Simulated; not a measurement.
# Al2O3 at 2 levels of theory: results, times and hardware

The system is a periodic cell of composition Al2O3. A run at the r²SCAN level (120 atoms, 1×1×1 shifted k mesh) needed 87 s, on 7 threads of an Arm Neoverse V2. Every run below took under five minutes.

Cell: 120 atoms, space group P1, edges of 9.548, 9.548 and 13.014 Å, angles of 90°, 90° and 120°, 8.56 Å³ per atom. Single points with forces, populations and analysis of states, run with an electronic-structure code. Settings: a 1×1×1 shifted k mesh; no spin polarisation; symmetry off. Each run used 7 threads of an Arm Neoverse V2.

| Method | Basis | Gap (eV) | Largest force (eV/Å) | Wall time |
| --- | --- | --- | --- | --- |
| PBE | PAW, 420 eV | 6.70 | 3.494 | 50 s |
| r²SCAN | PAW, 500 eV | 7.58 | 3.607 | 87 s |

No ratio is drawn from the two times, since the runs differ in settings. The forces show that the atoms are well away from equilibrium.

Times are wall-clock times, each measured once on a shared host, where other jobs can slow it. The times of the program are those of a development build of December 2026. Gaps are read on the k mesh, which can miss the band edges. The 1×1×1 mesh is coarse, and a denser one would cost more. Results belong to these settings; their convergence is not shown here.
